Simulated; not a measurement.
What PBE and CCSD(T) cost for C2H5NO2

C2H5NO2 (SMILES CN=C(O)O) has 10 atoms, and is taken here as neutral and with spin multiplicity 1. A run at the CCSD(T)/def2-TZVPP level (225 basis functions) needed 1.8 min, on 4 threads of an Arm Neoverse V1. Every run below took under five minutes.

Neighbour distances: C–O 1.33 to 1.34 Å, C–N 1.26 to 1.44 Å, O–H 0.96 to 0.97 Å, C–H 1.09 to 1.10 Å. Single points, run with an electronic-structure code. Hardware for each run: 4 threads of an Arm Neoverse V1.

Method     Basis                       Energy (hartree)  Correlation energy (hartree)  HOMO–LUMO gap (eV)  Dipole (D)  Wall time  Notes
PBE-D4     def2-TZVPP (225 functions)  −284.22412        –                             5.80                1.58        1.9 s      also forces
r²SCAN-D4  def2-TZVPP (225 functions)  −284.39158        –                             6.71                1.61        3.6 s      also forces
PBE0-D4    def2-TZVPP (225 functions)  −284.22886        –                             8.03                –           1.9 s
ωB97M-V    def2-TZVPP (225 functions)  −284.44097        –                             11.81               1.70        7.5 s      also forces
ωB97X-V    def2-TZVPP (225 functions)  −284.44643        –                             12.34               –           5.5 s
B2PLYP     def2-TZVPP (225 functions)  −284.32897        –                             –                   –           3.9 s      5 frozen orbitals
MP2        def2-QZVPP (435 functions)  −284.03259        −1.08180                      –                   –           19 s       5 frozen orbitals
CCSD(T)    def2-TZVPP (225 functions)  −284.00638        −1.06865                      –                   –           1.8 min    5 frozen orbitals

On like hardware and at like settings, r²SCAN-D4/def2-TZVPP took about 1.9 times as long as PBE-D4/def2-TZVPP, and ωB97M-V/def2-TZVPP about 4.1 times. No ratio to PBE-D4/def2-TZVPP is drawn for the other higher levels, since the runs differ in settings.

The CCSD(T)/def2-TZVPP run was launched with:
    dft run in.yaml --threads 4 --pin off --events-out ev --progress --plain --max-ram 10444MiB

Each time is the wall time of a single run on a shared host, where other jobs can slow it. The times of the program are those of a development build of December 2026. Unless noted, its times include a search for a lower state from other starts. The results hold for the settings shown, and need not be converged.
